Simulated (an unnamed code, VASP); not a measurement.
# What r²SCAN cost for MnHS2

The system is a crystal of composition MnHS2. A relaxation of cell and atoms at the r²SCAN level (8 atoms, 4×5×5 k mesh) took 5.9 min in the unnamed code, on 1 thread of an Intel Xeon 6975P-C (Granite Rapids).

Starting cell: 8 atoms, space group Cmcm, edges of 4.720, 3.732 and 7.789 Å, angles of 76.1°, 90° and 90°, 16.65 Å³ per atom. Relaxation of cell and atoms, computed with the unnamed code. Settings: plane waves to 500 eV with PAW; a 4×5×5 k mesh; spin-polarised. r²SCAN took 5.9 min on 1 thread of an Intel Xeon 6975P-C (Granite Rapids). Result: relaxed volume 15.06 Å³/atom, no gap, net moment 8.00 μB.

Another cell: 8 atoms, space group Cmcm, edges of 3.749, 7.888 and 4.741 Å, angles of 90°, 90° and 76.3°, 17.02 Å³ per atom. Single point with forces, stress, populations and fields on a grid, run with VASP 6.6.1. Settings: plane waves to 500 eV with PAW (H, Mn_pv, S); a 5×5×4 k mesh; spin-polarised; symmetry off; PBE+U (U = 5.31 eV on Mn). Result: no gap, pressure 3.4 GPa, largest force 1.024 eV/Å.

The forces show that the atoms are well away from equilibrium.

The r²SCAN run was launched with `dft run input.yaml --threads 1 --pin off --max-ram 2560MiB --backend cpu --events-out ev --progress --plain --runs-dir out`.

Each time is the wall time of a single run on a host shared with other jobs, which makes it rough. The times of the unnamed code are those of a development build of December 2026. With spin, its times can include a search for a lower state. Results belong to these settings; their convergence is not shown here.
